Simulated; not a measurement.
# How long does r²SCAN take for Si4C3?

The system is a crystal of composition Si4C3. A run at the r²SCAN level (14 atoms, 12×12×2 k mesh) took 79 s, on 1 thread of an Intel Xeon Platinum 8259CL (Cascade Lake).

Cell: 14 atoms, space group P3m1, edges of 3.138, 3.138 and 18.808 Å, angles of 90°, 90° and 120°, 11.45 Å³ per atom. Single points with forces and stress, run with an electronic-structure code. Settings: a 12×12×2 k mesh; no spin polarisation. Each run used 1 thread of an Intel Xeon Platinum 8259CL (Cascade Lake).

| Method | Basis | Gap (eV) | Pressure (GPa) | Largest force (eV/Å) | Wall time |
| --- | --- | --- | --- | --- | --- |
| PBE | PAW, 420 eV | none | 0.0 | 0.128 | 32 s |
| r²SCAN | PAW, 500 eV | none | −2.9 | 0.259 | 79 s |

No ratio is drawn from the two times, since the runs differ in settings.

The r²SCAN run was launched with `dft run input.yaml --threads 1 --pin off --max-ram 2560MiB --backend cpu --events-out ev --progress --plain --runs-dir out`.

Each time is the wall time of a single run on a host shared with other jobs, which makes it rough. The program was a development build of December 2026, and later builds may differ in speed. The results hold for the settings shown, and need not be converged.
